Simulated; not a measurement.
# C2H7BN2S at 3 levels of theory: results, times and hardware

C2H7BN2S (SMILES CC(=S)NBN) has 13 atoms, and is taken here as neutral and with spin multiplicity 1. A run at the CCSD(T)/def2-SVP level (123 basis functions) finished in 19 s, on 2 threads of an Intel Xeon at 2.7 GHz. Every run below took under a minute.

Neighbour distances include: C–S 1.66 Å, C–N 1.36 Å, C–C 1.51 Å, B–N 1.39 to 1.46 Å. Single points, run with an electronic-structure code. Each run used 2 threads of an Intel Xeon at 2.7 GHz.

| Method | Basis | Energy (hartree) | Correlation energy (hartree) | Wall time | Notes |
| --- | --- | --- | --- | --- | --- |
| MP2 | def2-TZVPP (295 functions) | −612.13285 | −1.02628 | 12 s | 10 frozen orbitals |
| CCSD(T) | def2-SVP (123 functions) | −611.63844 | −0.91060 | 19 s | 10 frozen orbitals |

No ratio is drawn from the two times, since the runs differ in settings.

Another geometry was used too. Neighbour distances include: C–S 1.64 Å, C–N 1.35 Å, C–C 1.50 Å, B–N 1.38 to 1.45 Å. Single point, run with an electronic-structure code. Settings: def2-SVP (123 functions); no search from other starts. r²SCAN-D4 took 2.5 s on 2 threads of an Intel Xeon at 2.7 GHz. Result: energy −612.62611 hartree.

The CCSD(T)/def2-SVP run was launched with `dft run input.yaml --threads 2 --pin off --max-ram 4350MiB --events-out events.jsonl --progress --plain --runs-dir runs`.

Each time is the wall time of a single run on a shared host, where other jobs can slow it. The times of the program are those of a development build of December 2026. Unless noted, its times include a search for a lower state from other starts. Results belong to these settings; their convergence is not shown here.
